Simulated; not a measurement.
# C4: results and run times by method

The system is a sheet of composition C4. A relaxation of the atoms and part of the cell at the r²SCAN+rVV10 level (4 atoms, 18×18×1 k mesh) finished in 21 s, on 4 threads of an Arm Neoverse V1.

Starting cell: 4 atoms, edges of 2.460, 2.460 and 17.350 Å, angles of 90°, 90° and 120°. Relaxations of the atoms and part of the cell, run with an electronic-structure code. Settings: an 18×18×1 k mesh; no spin polarisation.
- LDA (plane waves to 420 eV with PAW): 3.8 s on 4 threads of an Arm Neoverse V2; no gap
- PBE-D3(BJ) (plane waves to 420 eV with PAW): 3.9 s on 4 threads of an Arm Neoverse V2; no gap
- r²SCAN+rVV10 (plane waves to 500 eV with PAW): 21 s on 4 threads of an Arm Neoverse V1; no gap

No ratio to PBE-D3(BJ) is drawn for r²SCAN+rVV10, since the runs differ in hardware and settings.

The r²SCAN+rVV10 run was launched with `dft run input.yaml --threads 4 --pin off --max-ram 10240MiB --backend cpu --events-out ev --progress --plain --runs-dir out`.

Each time is the wall time of a single run on a shared host, where other jobs can slow it. The times of the program are those of a development build of December 2026. The results hold for the settings shown, and need not be converged.
